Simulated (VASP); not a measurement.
# How long does r²SCAN take for Ni4N?

The system is a crystal of composition Ni4N. A run at the r²SCAN level (5 atoms, 9×9×9 k mesh) needed 7.7 min in VASP, with 1 MPI rank on an AMD EPYC (Zen 5).

Cell: 5 atoms, space group Pm-3m, edges of 3.715 Å, angles of 90°, 10.26 Å³ per atom. Single points with populations, run with VASP 6.6.1. Settings: spin-polarised.

| Method | Basis | k mesh | Gap (eV) | Pressure (GPa) | Net moment (μB) | Wall time | Hardware |
| --- | --- | --- | --- | --- | --- | --- | --- |
| PBE | PAW (N, Ni), 520 eV | 7×7×7 | none | 2.5 | 1.29 | 3.3 min | 1 MPI rank, AMD EPYC 7R43 (Zen 3) |
| r²SCAN | PAW (N, Ni), 660 eV | 9×9×9 | none | −3.4 | 1.84 | 7.7 min | 1 MPI rank, AMD EPYC (Zen 5) |

No ratio is drawn from the two times, since the runs differ in hardware and settings. The time of r²SCAN includes a first step with PBE, which took 2.2 min.

Each step of the r²SCAN run was launched with `mpirun -np 1 vasp_std > vasp.out`.

Each time is the wall time of a single run on a host shared with other jobs, which makes it rough. The results hold for the settings shown, and need not be converged.
